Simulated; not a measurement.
# The cost of calculations on CGeLiS

CGeLiS (SMILES [Li-]1[C]2=[Ge][S+]12) has 4 atoms, and is taken here as neutral and with spin multiplicity 2. A run at the CCSD(T)/def2-SVP level (73 basis functions) needed 36 s, on 1 thread of an AMD EPYC (Zen 3). Every run below took under five minutes.

Neighbour distances include: Ge–S 2.38 Å, Ge–C 1.88 Å, C–S 1.85 Å, Li–S 2.35 Å. Single points, computed with an electronic-structure code. Settings: unrestricted. Hardware for each run: 1 thread of an AMD EPYC (Zen 3).
- PBE0 (def2-TZVPD, 154 functions; also forces): 44 s; energy −2520.33693 hartree, dipole 4.80 D
- MP2 (def2-TZVPP, 140 functions; 15 frozen orbitals): 65 s; energy −2518.77362 hartree, correlation energy −0.58519 hartree
- CCSD(T) (def2-SVP, 73 functions; 15 frozen orbitals): 36 s; energy −2518.23080 hartree, correlation energy −0.49787 hartree

No ratio to PBE0/def2-TZVPD is drawn for MP2/def2-TZVPP or CCSD(T)/def2-SVP, since the runs differ in settings.

Another geometry was used too. Neighbour distances include: Ge–S 2.26 Å, Ge–C 1.89 Å, C–S 1.85 Å, Li–S 2.50 Å. Single point, run with an electronic-structure code. Settings: def2-SVP (73 functions); unrestricted; no search from other starts. r²SCAN-D4 took 14 s on 1 thread of an AMD EPYC (Zen 3). Result: energy −2520.29543 hartree.

A busy host probably lengthened the run of r²SCAN-D4.

The CCSD(T)/def2-SVP run was launched with `dft run input.yaml --threads 1 --pin off --max-ram 2610MiB --events-out events.jsonl --progress --plain --runs-dir runs`.

Each time is the wall time of a single run on a host shared with other jobs, which makes it rough. The program was a development build of December 2026, and later builds may differ in speed. Unless noted, its times include a search for a lower state from other starts. The results hold for the settings shown, and need not be converged.
